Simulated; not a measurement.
# What PBE and r²SCAN cost for RbCd3Al

The system is a crystal of composition RbCd3Al. A run at the r²SCAN level (10 atoms, 6×6×6 k mesh) finished in 70 s, on 1 thread of an Arm Neoverse V2. Every run below took under five minutes.

Cell: 10 atoms, space group P6_3/mmc, edges of 7.231, 7.231 and 6.469 Å, angles of 90°, 90° and 120°, 29.29 Å³ per atom. Single points with forces and stress, computed with an electronic-structure code. Settings: a 6×6×6 k mesh; no spin polarisation. Each run used 1 thread of an Arm Neoverse V2.

| Method | Basis | Gap (eV) | Pressure (GPa) | Wall time | Notes |
| --- | --- | --- | --- | --- | --- |
| PBE | PAW, 420 eV | none | 0.0 | 4.1 min | also bands on a path, DOS, Bader charges, populations and fields on a grid |
| r²SCAN | PAW, 500 eV | none | −1.3 | 70 s |  |

No ratio is drawn from the two times, since the runs differ in settings.

The r²SCAN run was launched with `dft run input.yaml --threads 1 --pin off --max-ram 2560MiB --backend cpu --events-out ev --progress --plain --runs-dir out`.

Times are wall-clock times, each measured once on a host shared with other jobs, which makes it rough. The times of the program are those of a development build of December 2026. The results hold for the settings shown, and need not be converged.
